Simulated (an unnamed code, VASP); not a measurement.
# What r²SCAN cost for MgTlF3

The system is a crystal of composition MgTlF3. A relaxation of cell and atoms at the r²SCAN+rVV10 level (10 atoms, 6×6×6 k mesh) finished in 2.4 h in VASP, with 1 MPI rank on an Intel Xeon.

Starting cell: 10 atoms, space group I4/mcm, edges of 6.386 Å, angles of 117.6°, 117.6° and 94.2°, 19.02 Å³ per atom. Relaxation of cell and atoms, computed with VASP 6.6.1. Settings: plane waves to 660 eV with PAW (F, Mg, Tl_d); a 6×6×6 k mesh; no spin polarisation. r²SCAN+rVV10 took 2.4 h with 1 MPI rank on an Intel Xeon. Result: relaxed volume 18.88 Å³/atom, no gap.

The time of r²SCAN+rVV10 includes a first relaxation with PBE, which took 39 min.

Starting cell: 10 atoms, space group I4/mcm, edges of 5.770 Å, angles of 120.2°, 120.2° and 89.7°, 13.55 Å³ per atom. Relaxation of cell and atoms, computed with the unnamed code. Settings: plane waves to 420 eV with PAW; a 6×6×6 k mesh; no spin polarisation; PBEsol. Result: relaxed volume 19.02 Å³/atom, no gap.

Each step of the r²SCAN+rVV10 run was launched with `mpirun -np 1 vasp_std > vasp.out`.

Each time is the wall time of a single run on a host shared with other jobs, which makes it rough. The unnamed code was a development build of December 2026. The results hold for the settings shown, and need not be converged.
